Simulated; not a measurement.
Timings for C6H7FO: r²SCAN, CCSD(T) and more

C6H7FO (SMILES O=C1C=CCC(F)C1) has 15 atoms, and is taken here as neutral and with spin multiplicity 1. A run at the CCSD(T)/def2-SVP level (147 basis functions) needed 22 s, on 4 threads of an Intel Xeon Platinum 8375C (Ice Lake). Every run below took under a minute.

Neighbour distances: C–F 1.39 Å, C–O 1.21 Å, C–C 1.35 to 1.53 Å, C–H 1.09 to 1.11 Å. Single points, computed with an electronic-structure code. Hardware for each run: 4 threads of an Intel Xeon Platinum 8375C (Ice Lake).

Method   Basis                       Energy (hartree)  Correlation energy (hartree)  HOMO–LUMO gap (eV)  Dipole (D)  Wall time  Notes
PBE0     def2-SVPD (222 functions)   −407.17977        –                             5.60                4.57        4.2 s      also forces
MP2      def2-TZVPP (346 functions)  −407.17399        −1.43917                      –                   –           8.1 s      8 frozen orbitals
CCSD(T)  def2-SVP (147 functions)    −406.51813        −1.25373                      –                   –           22 s       8 frozen orbitals

No ratio to PBE0/def2-SVPD is drawn for MP2/def2-TZVPP or CCSD(T)/def2-SVP, since the runs differ in settings.

Another geometry was used too. Neighbour distances: C–F 1.38 Å, C–O 1.21 Å, C–C 1.33 to 1.53 Å, C–H 1.08 to 1.10 Å. Single point, computed with an electronic-structure code. Settings: def2-SVP (147 functions); no search from other starts. r²SCAN-D4 took 1.3 s on 4 threads of an Intel Xeon Platinum 8375C (Ice Lake). Result: energy −407.38167 hartree.

The CCSD(T)/def2-SVP run was launched with:
    dft run input.yaml --threads 4 --pin off --max-ram 7830MiB --events-out events.jsonl --progress --plain --runs-dir runs

Times are wall-clock times, each measured once on a shared host, where other jobs can slow it. The times of the program are those of a development build of December 2026. Unless noted, its times include a search for a lower state from other starts. The results hold for the settings shown, and need not be converged.
